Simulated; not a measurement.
# How long does CCSD(T) take for CH8AlBSi2?

CH8AlBSi2 has 13 atoms, and is taken here as neutral and with spin multiplicity 1. A run at the CCSD(T)/def2-TZVPP level (300 basis functions) finished in 3.7 min, on 4 threads of an Arm Neoverse V1. Every run below took under five minutes.

Neighbour distances include: Al–Si 2.57 Å, Si–C 1.89 Å, Al–C 2.02 Å, B–Si 1.95 to 1.98 Å. Single points, run with an electronic-structure code. Each run used 4 threads of an Arm Neoverse V1.

| Method | Basis | Energy (hartree) | Correlation energy (hartree) | HOMO–LUMO gap (eV) | Dipole (D) | Wall time | Notes |
| --- | --- | --- | --- | --- | --- | --- | --- |
| PBE-D4 | def2-TZVPP (300 functions) | −888.63342 | – | 3.35 | 1.03 | 3.9 s | also forces |
| r²SCAN-D4 | def2-TZVPP (300 functions) | −889.04727 | – | 3.71 | 1.07 | 7.5 s | also forces |
| PBE0-D4 | def2-TZVPP (300 functions) | −888.72884 | – | 5.18 | – | 4.9 s |  |
| ωB97M-V | def2-TZVPP (300 functions) | −889.05655 | – | 9.06 | 1.10 | 19 s | also forces |
| ωB97X-V | def2-TZVPP (300 functions) | −889.01771 | – | 9.42 | – | 13 s |  |
| B2PLYP | def2-TZVPP (300 functions) | −888.73312 | – | – | – | 9.0 s | 17 frozen orbitals |
| MP2 | def2-QZVPP (564 functions) | −887.64149 | −0.64522 | – | – | 37 s | 17 frozen orbitals |
| CCSD(T) | def2-TZVPP (300 functions) | −887.66999 | −0.70147 | – | – | 3.7 min | 17 frozen orbitals |

With matching settings and hardware, r²SCAN-D4/def2-TZVPP took about 1.9 times as long as PBE-D4/def2-TZVPP, and ωB97M-V/def2-TZVPP about 4.7 times. No ratio to PBE-D4/def2-TZVPP is drawn for the other higher levels, since the runs differ in settings.

The CCSD(T)/def2-TZVPP run was launched with `dft run in.yaml --threads 4 --pin off --events-out ev --progress --plain --max-ram 10444MiB`.

Each time is the wall time of a single run on a host shared with other jobs, which makes it rough. The times of the program are those of a development build of December 2026. Unless noted, its times include a search for a lower state from other starts. The results hold for the settings shown, and need not be converged.
